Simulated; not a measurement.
# CH2FNSi at 8 levels of theory: results, times and hardware

CH2FNSi has 6 atoms, and is taken here with a charge of +1 and with spin multiplicity 2. A run at the CCSD(T)/def2-TZVPP level (163 basis functions) finished in 1.9 min, on 2 threads of an Arm Neoverse V1. Every run below took under five minutes.

Neighbour distances include: Si–F 1.59 Å, Si–N 1.76 Å, Si–C 1.75 Å, C–N 1.29 Å. Single points, computed with an electronic-structure code. Settings: unrestricted. Hardware for each run: 2 threads of an Arm Neoverse V1.

| Method | Basis | Energy (hartree) | Correlation energy (hartree) | Wall time | Notes |
| --- | --- | --- | --- | --- | --- |
| PBE-D4 | def2-TZVPP (163 functions) | −482.79732 | – | 2.7 s |  |
| r²SCAN-D4 | def2-TZVPP (163 functions) | −483.03153 | – | 6.5 s |  |
| B3LYP-D4 | def2-TZVPP (163 functions) | −483.17144 | – | 4.1 s |  |
| PBE0-D4 | def2-TZVPP (163 functions) | −482.82106 | – | 3.8 s |  |
| ωB97M-V | def2-TZVPP (163 functions) | −483.07484 | – | 12 s |  |
| B2PLYP | def2-TZVPP (163 functions) | −482.90471 | – | 6.5 s | 8 frozen orbitals |
| MP2 | def2-QZVPP (301 functions) | −482.37890 | −0.71554 | 22 s | 8 frozen orbitals |
| CCSD(T) | def2-TZVPP (163 functions) | −482.36412 | −0.71911 | 1.9 min | 8 frozen orbitals |

No ratio to PBE-D4/def2-TZVPP is drawn for the higher levels, because of different settings or searches for a lower state.

The CCSD(T)/def2-TZVPP run was launched with `dft run in.yaml --threads 2 --pin off --events-out ev --progress --plain --max-ram 4352MiB`.

Times are wall-clock times, each measured once on a shared host, where other jobs can slow it. The program was a development build of December 2026, and later builds may differ in speed. Unless noted, its times include a search for a lower state from other starts. The results hold for the settings shown, and need not be converged.
